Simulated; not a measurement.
CaAu2Sn at 2 levels of theory: results, times and hardware

The system is a crystal of composition CaAu2Sn. A relaxation of cell and atoms at the r²SCAN level (4 atoms, 12×12×12 k mesh) took 97 s, on 1 thread of an Arm Neoverse V2. Every run below took under five minutes.

Starting cell: 4 atoms, space group Fm-3m, edges of 4.968 Å, angles of 60°, 21.68 Å³ per atom. Relaxations of cell and atoms, run with an electronic-structure code. Settings: a 12×12×12 k mesh; no spin polarisation.

Method  Basis        Relaxed volume (Å³/atom)  Gap (eV)  Wall time  Hardware
PBE     PAW, 420 eV  22.30                     none      60 s       1 thread, Arm Neoverse V1
r²SCAN  PAW, 500 eV  21.60                     none      97 s       1 thread, Arm Neoverse V2

No ratio is drawn from the two times, since the runs differ in hardware and settings.

The r²SCAN run was launched with:
    dft run input.yaml --threads 1 --pin off --max-ram 2560MiB --backend cpu --events-out ev --progress --plain --runs-dir out

Times are wall-clock times, each measured once on a host shared with other jobs, which makes it rough. The times of the program are those of a development build of December 2026. The results hold for the settings shown, and need not be converged.
